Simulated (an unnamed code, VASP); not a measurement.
# Si32C31As: PBEsol and HSE06

The system is a supercell of composition Si32C31As with a charge of −1 per cell. A run at the HSE06 level (64 atoms, 1×1×1 shifted k mesh) needed 1.7 min in the unnamed code, on 7 threads of an Arm Neoverse V2.

Cell: 64 atoms, edges of 8.714 Å, angles of 90°, 10.34 Å³ per atom. Single point with forces, populations and analysis of states, run with the unnamed code. Settings: plane waves to 420 eV with PAW; a 1×1×1 shifted k mesh; no spin polarisation; symmetry off. HSE06 took 1.7 min on 7 threads of an Arm Neoverse V2. Result: largest force 0.104 eV/Å.

At one k point in this cell, the results of HSE06 may be off.

The cell is the same as above. Single point with forces and stress, computed with VASP 6.6.1. Settings: plane waves to 520 eV with PAW (As, C, Si); a 1×1×1 shifted k mesh; no spin polarisation; symmetry off; PBEsol. Result: largest force 0.136 eV/Å.

The HSE06 run was launched with `dft run in.yaml --threads 7 --pin off --max-ram 13300MiB --runs-dir r --events-out ev --progress --plain`.

Each time is the wall time of a single run on a shared host, where other jobs can slow it. The unnamed code was a development build of December 2026, and later builds may differ in speed. The 1×1×1 mesh is coarse, and a denser one would cost more. The results hold for the settings shown, and need not be converged.
